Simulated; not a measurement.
# What r²SCAN and CCSD(T) cost for C6H4Si

C6H4Si (SMILES C#CC#CC1=C[SiH2]1) has 11 atoms, and is taken here as neutral and with spin multiplicity 1. A run at the CCSD(T)/def2-SVP level (122 basis functions) took 15 s, on 2 threads of an Arm Neoverse V2.

Neighbour distances: Si–C 1.81 to 1.84 Å, C–C 1.22 to 1.39 Å, Si–H 1.49 Å, C–H 1.07 to 1.09 Å. Single points, computed with an electronic-structure code. Hardware for each run: 2 threads of an Arm Neoverse V2.
- MP2 (def2-TZVPP, 284 functions; 11 frozen orbitals): 8.1 s; energy −519.38190 hartree, correlation energy −1.02021 hartree
- CCSD(T) (def2-SVP, 122 functions; 11 frozen orbitals): 15 s; energy −518.92973 hartree, correlation energy −0.92607 hartree

No ratio is drawn from the two times, since the runs differ in settings.

Another geometry was used too. Neighbour distances: Si–C 1.85 to 1.89 Å, C–C 1.21 to 1.36 Å, Si–H 1.45 to 1.46 Å, C–H 1.05 to 1.07 Å. Single point, run with an electronic-structure code. Settings: def2-SVP (122 functions); no search from other starts. r²SCAN-D4 took 1.9 s on 2 threads of an Arm Neoverse V2. Result: energy −519.90769 hartree, HOMO–LUMO gap 3.35 eV.

The CCSD(T)/def2-SVP run was launched with `dft run input.yaml --threads 2 --pin off --max-ram 5220MiB --events-out events.jsonl --progress --plain --runs-dir runs`.

Times are wall-clock times, each measured once on a host shared with other jobs, which makes it rough. The program was a development build of December 2026, and later builds may differ in speed. Unless noted, its times include a search for a lower state from other starts. Results belong to these settings; their convergence is not shown here.
